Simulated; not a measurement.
C2H8AlNO: results and run times by method

C2H8AlNO has 13 atoms, and is taken here as neutral and with spin multiplicity 1. A run at the CCSD(T)/def2-TZVPP level (278 basis functions) took 69 s, on 8 threads of a virtual AMD Turin.

Neighbour distances include: Al–O 1.65 Å, Al–N 1.95 Å, Al–C 1.94 Å, C–N 1.46 Å. The geometry comes from a search for a transition state. Single points, run with an electronic-structure code. Each one ran with 8 threads of a virtual AMD Turin.

Method     Basis                       Energy (hartree)  Correlation energy (hartree)  HOMO–LUMO gap (eV)  Wall time  Notes
LDA        def2-TZVPP (278 functions)  −450.75205        –                             –                   1.1 s
PBE-D4     def2-TZVPP (278 functions)  −453.16612        –                             –                   1.3 s
B97M-V     def2-TZVPP (278 functions)  −453.45794        –                             –                   3.0 s
r²SCAN-D4  def2-TZVPP (278 functions)  −453.41123        –                             –                   1.8 s
HF         STO-3G (37 functions)       −446.01118        –                             –                   0.25 s
B3LYP-D4   def2-TZVPP (278 functions)  −453.59737        –                             –                   1.7 s
PBE0-D4    def2-TZVPP (278 functions)  −453.19798        –                             6.20                2.0 s
ωB97M-V    def2-TZVPP (278 functions)  −453.43864        –                             –                   3.3 s
B2PLYP     def2-TZVPP (278 functions)  −453.26798        –                             –                   3.4 s      9 frozen orbitals
MP2        def2-QZVPP (538 functions)  −452.71457        −0.98058                      –                   12 s       9 frozen orbitals
RPA@PBE    def2-TZVPP (278 functions)  −453.14200        −1.48570                      –                   4.5 s      9 frozen orbitals
CCSD(T)    def2-TZVPP (278 functions)  −452.70370        −0.98723                      –                   69 s       9 frozen orbitals

At the same numerical settings on the same kind of machine, B2PLYP/def2-TZVPP took about 2.6 times as long as PBE-D4/def2-TZVPP, RPA@PBE/def2-TZVPP about 3.4 times and CCSD(T)/def2-TZVPP about 53 times. No ratio to PBE-D4/def2-TZVPP is drawn for MP2/def2-QZVPP, since the runs differ in settings.

The CCSD(T)/def2-TZVPP run was launched with:
    dft run in.yaml --threads 8 --pin off --events-out ev --progress --plain --max-ram 19148MiB

Times are wall-clock times, each measured once on a shared host, where other jobs can slow it. The times of the program are those of a development build of December 2026. Unless noted, its times include a search for a lower state from other starts. The results hold for the settings shown, and need not be converged.
